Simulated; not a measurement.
# BSiH2 at 12 levels of theory: results, times and hardware

BSiH2 has 4 atoms, and is taken here as neutral and with spin multiplicity 2. A run at the full CI/6-31G level (26 basis functions) took 20 s, on one NVIDIA H100 GPU and 2 threads of an AMD EPYC 7R13 (Zen 3). Every run below took under five minutes.

Neighbour distances: B–Si 1.92 Å, Si–H 1.51 Å, B–H 1.19 Å. Single points, computed with an electronic-structure code. Settings: 6-31G (26 functions).

| Method | Energy (hartree) | Correlation energy (hartree) | Wall time | Hardware | Notes |
| --- | --- | --- | --- | --- | --- |
| PBE | −315.12746 | – | 3.1 s | 1 thread, AMD EPYC 7R13 (Zen 3) | unrestricted |
| r²SCAN | −315.27765 | – | 6.5 s | 1 thread, AMD EPYC 7R13 (Zen 3) | unrestricted |
| HF | −314.58183 | – | 0.49 s | 1 thread, AMD EPYC 7R13 (Zen 3) | unrestricted |
| B3LYP | −315.34265 | – | 3.1 s | 1 thread, AMD EPYC 7R13 (Zen 3) | unrestricted |
| PBE0 | −315.15871 | – | 3.1 s | 1 thread, AMD EPYC 7R13 (Zen 3) | unrestricted |
| ωB97M-V | −315.26821 | – | 13 s | 1 thread, AMD EPYC 7R13 (Zen 3) | unrestricted |
| B2PLYP | −315.12937 | – | 2.5 s | 1 thread, AMD EPYC 7R13 (Zen 3) | 6 frozen orbitals; unrestricted |
| RPA@PBE | −314.73935 | −0.19194 | 5.5 s | 1 thread, AMD EPYC 7R13 (Zen 3) | 6 frozen orbitals; unrestricted |
| CCSD(T) | −314.67949 | −0.09766 | 2.8 s | 1 thread, AMD EPYC 7R13 (Zen 3) | 6 frozen orbitals; unrestricted |
| CCSDT(Q) | −314.67954 | −0.13885 | 8.5 s | 1 thread, AMD EPYC 7R13 (Zen 3) | 6 frozen orbitals; restricted open-shell |
| CCSDTQ | −314.67956 | −0.13887 | 59 s | 1 × NVIDIA H100 + 2 threads, AMD EPYC 7R13 (Zen 3) | 6 frozen orbitals; restricted open-shell |
| full CI | −314.68169 | – | 20 s | 1 × NVIDIA H100 + 2 threads, AMD EPYC 7R13 (Zen 3) | 6 frozen orbitals; restricted open-shell |

No ratio to PBE is drawn for the higher levels, because of different hardware or settings or searches for a lower state. ⟨S²⟩ of the unrestricted determinant reaches 1.72, against 0.75 for a pure spin state. The T1 diagnostic reaches 0.056, so coupled cluster is less dependable here than usual.

The full CI run was launched with `dft run in.yaml --threads 2 --pin off --events-out ev --progress --plain --max-ram 24576MiB --backend cuda --devices 0, --max-vram 18GiB`.

Times are wall-clock times, each measured once on a shared host, where other jobs can slow it. Other jobs may have used the GPU too. The program was a development build of December 2026, and later builds may differ in speed. Unless noted, its times include a search for a lower state from other starts. Results belong to these settings; their convergence is not shown here.
